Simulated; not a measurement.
What PBE and CCSD(T) cost for Al3Cl

Al3Cl has 4 atoms, and is taken here as neutral and with spin multiplicity 5, which need not be its ground state. A run at the CCSD(T)/def2-TZVPP level (168 basis functions) needed 12 s, on 4 threads of an Arm Neoverse V2, building on an earlier run. Every run below took under a minute.

Neighbour distances: Al–Cl 2.12 Å, Al–Al 2.52 Å. Single points, computed with an electronic-structure code. Settings: unrestricted; no search from other starts. Each one ran with 4 threads of an Arm Neoverse V2.

Method      Basis                       Energy (hartree)  Correlation energy (hartree)  Wall time  Notes
BLYP-D4     def2-TZVP (148 functions)   −1187.50296       –                             1.6 s      started from an earlier run
PBE-D4      def2-TZVP (148 functions)   −1186.90491       –                             1.6 s      started from an earlier run
r²SCAN-D4   def2-TZVP (148 functions)   −1187.37889       –                             4.5 s      started from an earlier run
HF          STO-3G (36 functions)       −1171.38361       –                             0.15 s
B3LYP-D4    def2-TZVP (148 functions)   −1187.55928       –                             2.5 s      started from an earlier run
PBE0-D4     def2-TZVP (148 functions)   −1187.00186       –                             2.6 s      started from an earlier run
r²SCAN0-D4  def2-TZVP (148 functions)   −1187.36093       –                             5.5 s      started from an earlier run
B2PLYP      def2-TZVP (148 functions)   −1186.99095       –                             3.6 s      20 frozen orbitals; started from an earlier run
MP2         def2-TZVP (148 functions)   −1185.60647       −0.33408                      1.6 s      20 frozen orbitals; started from an earlier run
RPA@PBE     def2-TZVP (148 functions)   −1185.85549       −0.63268                      2.5 s      20 frozen orbitals; started from an earlier run
CCSD(T)     def2-TZVPP (168 functions)  −1185.67629       −0.40365                      12 s       20 frozen orbitals; started from an earlier run

No ratio to PBE-D4/def2-TZVP is drawn for the higher levels, because of different settings or a start from an earlier run.

The CCSD(T)/def2-TZVPP run was launched with:
    dft run in.yaml --threads 4 --pin off --events-out ev --progress --plain --max-ram 3916MiB

Each time is the wall time of a single run on a shared host, where other jobs can slow it. The program was a development build of December 2026, and later builds may differ in speed. Results belong to these settings; their convergence is not shown here.
